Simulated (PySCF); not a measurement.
# Timings for C6H10OS: HCTH407 and PBE0

C6H10OS (SMILES C=CCC1CCS1=O) has 18 atoms, and is taken here as neutral and with spin multiplicity 1. An NMR calculation at the PBE0/pcSseg-1 level (193 basis functions) finished in 32 s in PySCF, on 1 thread of an Arm Neoverse V1.

Neighbour distances: S–O 1.46 Å, C–S 1.87 to 1.88 Å, C–C 1.32 to 1.53 Å, C–H 1.08 to 1.09 Å. NMR calculations, computed with PySCF 2.14.0 (with in-house routines). Settings: pcSseg-1 (193 functions); density fitting. Each run used 1 thread of an Arm Neoverse V1.
- HCTH407: 46 s; mean C shielding 112.8 ppm, mean H shielding 28.14 ppm, HOMO–LUMO gap 4.16 eV
- PBE0 (also field gradients): 32 s; mean C shielding 114.6 ppm, mean H shielding 28.15 ppm, HOMO–LUMO gap 6.34 eV

No ratio is drawn from the two times, since the runs differ in settings.

Each time is the wall time of a single run on a host shared with other jobs, which makes it rough. The results hold for the settings shown, and need not be converged.
